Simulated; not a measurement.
# How long does CCSD(T) take for CuAsNH5?

CuAsNH5 has 8 atoms, and is taken here as neutral and with spin multiplicity 1. A run at the CCSD(T)/def2-TZVPP level (213 basis functions) took 2.2 min, on 4 threads of an Arm Neoverse V1, building on an earlier run.

Neighbour distances: Cu–As 2.27 Å, Cu–N 1.82 Å, As–H 1.51 Å, N–H 1.02 Å. Single points, run with an electronic-structure code. Settings: no search from other starts; started from an earlier run. Hardware for each run: 4 threads of an Arm Neoverse V1.

| Method | Basis | Energy (hartree) | Correlation energy (hartree) | HOMO–LUMO gap (eV) | Dipole (D) | Wall time | Notes |
| --- | --- | --- | --- | --- | --- | --- | --- |
| LDA | def2-TZVP (154 functions) | −3927.65911 | – | 2.82 | – | 0.90 s |  |
| PBE-D4 | def2-TZVP (154 functions) | −3933.54285 | – | 2.80 | – | 1.4 s |  |
| B97M-V | def2-TZVP (154 functions) | −3933.42302 | – | 3.04 | – | 7.0 s |  |
| r²SCAN-D4 | def2-TZVP (154 functions) | −3934.13448 | – | 3.14 | 4.91 | 4.1 s | also forces |
| HF | def2-TZVP (154 functions) | −3930.48447 | – | 10.00 | – | 1.4 s |  |
| PBE0-D4 | def2-TZVP (154 functions) | −3933.60036 | – | 4.69 | – | 2.8 s |  |
| r²SCANh-D4 | def2-TZVP (154 functions) | −3934.10012 | – | 3.85 | – | 4.3 s |  |
| ωB97M-V | def2-TZVP (154 functions) | −3933.92585 | – | 8.52 | – | 8.0 s |  |
| MP2 | def2-TZVP (154 functions) | −3931.45414 | −0.96963 | – | – | 1.9 s | 19 frozen orbitals |
| RPA@PBE | def2-TZVP (154 functions) | −3931.76347 | −1.36404 | – | – | 3.3 s | 19 frozen orbitals |
| CCSD(T) | def2-TZVPP (213 functions) | −3931.53852 | −1.04919 | – | – | 2.2 min | 19 frozen orbitals |

No ratio to PBE-D4/def2-TZVP is drawn for the higher levels, because of different settings or a start from an earlier run.

The CCSD(T)/def2-TZVPP run was launched with `dft run in.yaml --threads 4 --pin off --events-out ev --progress --plain --max-ram 3916MiB`.

Each time is the wall time of a single run on a shared host, where other jobs can slow it. The program was a development build of December 2026, and later builds may differ in speed. The results hold for the settings shown, and need not be converged.
